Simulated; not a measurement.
C4H3NO2: results and run times by method

C4H3NO2 (SMILES O=Cc1cocn1) has 10 atoms, and is taken here as neutral and with spin multiplicity 1. A run at the CCSD(T)/def2-SVP level (113 basis functions) needed 32 s, on 2 threads of an Intel Xeon at 2.5 GHz (Skylake/Cascade Lake). Every run below took under a minute.

Neighbour distances: C–O 1.21 to 1.35 Å, C–N 1.29 to 1.38 Å, C–C 1.37 to 1.47 Å, C–H 1.09 to 1.12 Å. Single points, run with an electronic-structure code. Each one ran with 2 threads of an Intel Xeon at 2.5 GHz (Skylake/Cascade Lake).

Method   Basis                       Energy (hartree)  Correlation energy (hartree)  Wall time  Notes
MP2      def2-TZVPP (259 functions)  −358.77160        −1.27050                      21 s       7 frozen orbitals
CCSD(T)  def2-SVP (113 functions)    −358.17893        −1.09475                      32 s       7 frozen orbitals

No ratio is drawn from the two times, since the runs differ in settings.

Another geometry was used too. Neighbour distances: C–O 1.20 to 1.34 Å, C–N 1.29 to 1.37 Å, C–C 1.37 to 1.46 Å, C–H 1.07 to 1.10 Å. Single point, computed with an electronic-structure code. Settings: def2-SVP (113 functions); no search from other starts. r²SCAN-D4 took 3.9 s on 2 threads of an Intel Xeon at 2.5 GHz (Skylake/Cascade Lake). Result: energy −358.93862 hartree, HOMO–LUMO gap 3.65 eV.

The CCSD(T)/def2-SVP run was launched with:
    dft run input.yaml --threads 2 --pin off --max-ram 5220MiB --events-out events.jsonl --progress --plain --runs-dir runs

Each time is the wall time of a single run on a shared host, where other jobs can slow it. The program was a development build of December 2026, and later builds may differ in speed. Unless noted, its times include a search for a lower state from other starts. The results hold for the settings shown, and need not be converged.
